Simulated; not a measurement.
The cost of calculations on Cu2O2

Cu2O2 has 4 atoms, and is taken here as neutral and with spin multiplicity 1. A run at the PBE0-D4/def2-TZVPD level (176 basis functions) needed 12 s, on 4 threads of an Intel Xeon at 2.5 GHz, building on an earlier run.

Neighbour distances: Cu–Cu 2.54 Å, Cu–O 1.76 to 1.81 Å. Single points, computed with an electronic-structure code. Settings: def2-TZVPD (176 functions); no search from other starts; started from an earlier run. Each run used 4 threads of an Intel Xeon at 2.5 GHz.

Method     Energy (hartree)  HOMO–LUMO gap (eV)  Wall time
PBE-D4     −3430.84375       –                   6.0 s
r²SCAN-D4  −3431.36182       –                   11 s
PBE0-D4    −3430.76952       2.03                12 s

No ratio to PBE-D4 is drawn for r²SCAN-D4 or PBE0-D4, because of a start from an earlier run.

The PBE0-D4 run was launched with:
    dft run in.yaml --threads 4 --pin off --events-out ev --progress --plain --max-ram 3916MiB

Each time is the wall time of a single run on a shared host, where other jobs can slow it. The program was a development build of December 2026, and later builds may differ in speed. Results belong to these settings; their convergence is not shown here.
